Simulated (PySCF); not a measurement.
# How long does PBE0 take for C4H8S?

C4H8S (SMILES CCC(C)=S) has 13 atoms, and is taken here as neutral and with spin multiplicity 1. An NMR calculation at the PBE0/pcSseg-1 level (132 basis functions) finished in 16 s in PySCF, on 1 thread of an Arm Neoverse V1. Every run below took under a minute.

Neighbour distances: C–S 1.62 Å, C–C 1.49 to 1.52 Å, C–H 1.09 to 1.10 Å. NMR calculations, run with PySCF 2.14.0 (with in-house routines). Settings: density fitting. Hardware for each run: 1 thread of an Arm Neoverse V1.

| Method | Basis | Mean C shielding (ppm) | Mean H shielding (ppm) | HOMO–LUMO gap (eV) | Wall time | Notes |
| --- | --- | --- | --- | --- | --- | --- |
| PW91 | STO-3G (37 functions) | 164.5 | 30.93 | 1.97 | 4.0 s |  |
| PBE0 | pcSseg-1 (132 functions) | 90.9 | 29.33 | 4.43 | 16 s | also field gradients, a triplet excitation and fields on a grid |

No cost ratio is given, since the runs differ in settings.

Each time is the wall time of a single run on a shared host, where other jobs can slow it. Results belong to these settings; their convergence is not shown here.
